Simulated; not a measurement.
Timings for BSi2H2F: HF and r²SCAN

BSi2H2F (SMILES B[Si]=[Si+]F) has 6 atoms, and is taken here with a charge of +1 and with spin multiplicity 2. A run at the r²SCAN-D4/def2-SVP level (74 basis functions) needed 2.4 s, on 1 thread of an Intel Xeon 6975P-C (Granite Rapids). Every run below took under ten seconds.

Neighbour distances: Si–Si 2.32 Å, Si–F 1.63 Å, B–Si 1.91 Å, B–H 1.17 Å. Single points, run with an electronic-structure code. Settings: unrestricted. Each run used 1 thread of an Intel Xeon 6975P-C (Granite Rapids).

Method     Basis                    Energy (hartree)  Wall time  Notes
r²SCAN-D4  def2-SVP (74 functions)  −704.09847        2.4 s      no search from other starts
HF         STO-3G (30 functions)    −694.52580        0.34 s

No cost ratio is given, since the runs differ in settings.

The r²SCAN-D4/def2-SVP run was launched with:
    dft run input.yaml --threads 1 --pin off --max-ram 2610MiB --events-out events.jsonl --progress --plain --runs-dir runs

Times are wall-clock times, each measured once on a host shared with other jobs, which makes it rough. The program was a development build of December 2026, and later builds may differ in speed. Unless noted, its times include a search for a lower state from other starts. Results belong to these settings; their convergence is not shown here.
